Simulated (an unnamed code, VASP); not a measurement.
# HfO2: results and run times by method

The system is a periodic cell of composition HfO2. A relaxation of cell and atoms at the r²SCAN level (24 atoms, 2×4×4 k mesh) needed 2.6 min in the unnamed code, on 6 threads of an Intel Xeon Platinum 8375C (Ice Lake).

Starting cell: 24 atoms, space group Pbca, edges of 5.060, 10.017 and 5.228 Å, angles of 90°, 11.04 Å³ per atom. Relaxations of cell and atoms, run with the unnamed code. Further output: fields on a grid. Settings: plane waves to 600 eV with PAW; a 2×4×4 k mesh; no spin polarisation.
- PBE: 81 s on 6 threads of an Intel Xeon 6975P-C (Granite Rapids); relaxed volume 11.32 Å³/atom, gap 4.33 eV
- PBEsol: 5.3 min on 6 threads of an Arm Neoverse N1; relaxed volume 10.95 Å³/atom, gap 4.34 eV
- r²SCAN: 2.6 min on 6 threads of an Intel Xeon Platinum 8375C (Ice Lake); relaxed volume 11.05 Å³/atom, gap 4.94 eV

No ratio to PBE is drawn for r²SCAN, since the runs differ in hardware. The cell relaxes to 11.05 Å³ per atom with r²SCAN, against 11.32 with PBE.

Another cell: 24 atoms, space group Pbca, edges of 5.038, 9.972 and 5.202 Å, angles of 90°, 10.89 Å³ per atom. Single points with forces, stress and field gradients, run with VASP 6.6.1. Settings: plane waves to 520 eV with PAW (Hf_pv, O); a 5×3×5 k mesh; no spin polarisation.
- PBE: gap 4.30 eV, pressure 6.4 GPa, largest force 0.052 eV/Å
- r²SCAN: gap 4.83 eV, pressure 0.3 GPa, largest force 0.029 eV/Å

From PBE to r²SCAN the gap goes from 4.30 to 4.83 eV.

The r²SCAN (unnamed code) run was launched with `dft run input.yaml --threads 6 --pin off --max-ram 16384MiB --backend cpu --events-out ev --progress --plain --runs-dir out`.

Each time is the wall time of a single run on a host shared with other jobs, which makes it rough. The times of the unnamed code are those of a development build of December 2026. Gaps are read on the k mesh, which can miss the band edges. The results hold for the settings shown, and need not be converged.
